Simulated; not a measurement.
# Timings for C12H31N3Sn: PBE, PBE0 and more

C12H31N3Sn has 47 atoms, and is taken here as neutral and with spin multiplicity 3, which need not be its ground state. A run at the PBE0-D4/def2-TZVP level (701 basis functions) needed 23 s, on one NVIDIA H100 GPU and 2 threads of an AMD EPYC 7R13 (Zen 3). Every run below took under five minutes.

Neighbour distances include: Sn–N 2.08 Å, C–N 1.48 Å, C–C 1.54 to 1.55 Å, Sn–H 1.72 Å. Single points, run with an electronic-structure code. Settings: def2-TZVP (701 functions); density fitting; core potential. Hardware for each run: one NVIDIA H100 GPU and 2 threads of an AMD EPYC 7R13 (Zen 3).
- PBE-D4 (unrestricted; no search from other starts; started from an earlier run): 15 s; energy −853.77061 hartree
- r²SCAN-D4 (unrestricted; no search from other starts; started from an earlier run): 18 s; energy −854.30376 hartree
- HF (restricted open-shell; also forces): 90 s; energy −849.19856 hartree, dipole 4.32 D
- PBE0-D4 (unrestricted; no search from other starts): 23 s; energy −853.84847 hartree

No ratio to PBE-D4 is drawn for r²SCAN-D4 or PBE0-D4, because of different settings or a start from an earlier run.

The PBE0-D4 run was launched with `dft run in.yaml --threads 2 --pin off --events-out ev --progress --plain --max-ram 32768MiB --backend cuda --devices 0, --max-vram 18GiB`.

Times are wall-clock times, each measured once on a shared host, where other jobs can slow it. Other jobs may have used the GPU too. The times of the program are those of a development build of December 2026. Unless noted, its times include a search for a lower state from other starts. The results hold for the settings shown, and need not be converged.
